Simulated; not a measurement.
# The cost of calculations on C4H6BNO

C4H6BNO (SMILES Bc1ncoc1C) has 13 atoms, and is taken here as neutral and with spin multiplicity 1. A run at the CCSD(T)/def2-SVP level (128 basis functions) took 35 s, on 2 threads of an Arm Neoverse V2. Every run below took under a minute.

Neighbour distances include: C–O 1.35 to 1.37 Å, C–N 1.28 to 1.41 Å, C–C 1.39 to 1.48 Å, B–C 1.52 Å. Single points, computed with an electronic-structure code. Each run used 2 threads of an Arm Neoverse V2.

| Method | Basis | Energy (hartree) | Correlation energy (hartree) | Wall time | Notes |
| --- | --- | --- | --- | --- | --- |
| MP2 | def2-TZVPP (301 functions) | −310.22058 | −1.16687 | 13 s | 7 frozen orbitals |
| CCSD(T) | def2-SVP (128 functions) | −309.73634 | −1.03424 | 35 s | 7 frozen orbitals |

No ratio is drawn from the two times, since the runs differ in settings.

Another geometry was used too. Neighbour distances include: C–O 1.35 Å, C–N 1.28 to 1.39 Å, C–C 1.38 to 1.48 Å, B–C 1.53 Å. Single point, run with an electronic-structure code. Settings: def2-SVP (128 functions); no search from other starts. r²SCAN-D4 took 3.6 s on 2 threads of an Arm Neoverse V2. Result: energy −310.42399 hartree, HOMO–LUMO gap 4.01 eV.

The CCSD(T)/def2-SVP run was launched with `dft run input.yaml --threads 2 --pin off --max-ram 5220MiB --events-out events.jsonl --progress --plain --runs-dir runs`.

Times are wall-clock times, each measured once on a host shared with other jobs, which makes it rough. The program was a development build of December 2026, and later builds may differ in speed. Unless noted, its times include a search for a lower state from other starts. The results hold for the settings shown, and need not be converged.
